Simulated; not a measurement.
# Timings for CH3FMg2O: HF and r²SCAN

CH3FMg2O has 8 atoms, and is taken here as neutral and with spin multiplicity 1. A run at the r²SCAN-D4/def2-SVP level (93 basis functions) needed 5.7 s, on 1 thread of an Arm Neoverse V1. Every run below took under ten seconds.

Neighbour distances include: Mg–Mg 2.58 Å, Mg–F 1.84 to 1.99 Å, Mg–O 2.16 to 2.23 Å, C–O 1.26 Å. Single points, run with an electronic-structure code. Hardware for each run: 1 thread of an Arm Neoverse V1.
- r²SCAN-D4 (def2-SVP, 93 functions; no search from other starts): 5.7 s; energy −614.68923 hartree
- HF (STO-3G, 36 functions): 0.28 s; energy −605.14671 hartree

No ratio is drawn from the two times, since the runs differ in settings.

The r²SCAN-D4/def2-SVP run was launched with `dft run input.yaml --threads 1 --pin off --max-ram 2610MiB --events-out events.jsonl --progress --plain --runs-dir runs`.

Times are wall-clock times, each measured once on a host shared with other jobs, which makes it rough. The times of the program are those of a development build of December 2026. Unless noted, its times include a search for a lower state from other starts. The results hold for the settings shown, and need not be converged.
